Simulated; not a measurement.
# B10P10 at 2 levels of theory: results, times and hardware

B10P10 has 20 atoms, and is taken here as neutral and with spin multiplicity 3, which need not be its ground state. A run at the PBE0-D4/def2-TZVP level (680 basis functions) needed 15 s, on one NVIDIA H100 GPU and 2 threads of an AMD EPYC 7R13 (Zen 3). Every run below took under a minute.

Neighbour distances: P–P 2.30 to 2.44 Å, B–P 1.84 to 2.28 Å, B–B 1.65 to 2.02 Å. Single points, run with an electronic-structure code. Settings: def2-TZVP (680 functions); unrestricted; no search from other starts; density fitting. Hardware for each run: one NVIDIA H100 GPU and 2 threads of an AMD EPYC 7R13 (Zen 3).

| Method | Energy (hartree) | Wall time | Notes |
| --- | --- | --- | --- |
| PBE-D4 | −3660.43525 | 6.5 s | started from an earlier run |
| PBE0-D4 | −3660.70772 | 15 s |  |

No ratio is drawn from the two times, since the runs differ in settings.

The PBE0-D4 run was launched with `dft run in.yaml --threads 2 --pin off --events-out ev --progress --plain --max-ram 22528MiB --backend cuda --devices 0, --max-vram 18GiB`.

Times are wall-clock times, each measured once on a host shared with other jobs, which makes it rough. Other jobs may have used the GPU too. The program was a development build of December 2026, and later builds may differ in speed. The results hold for the settings shown, and need not be converged.
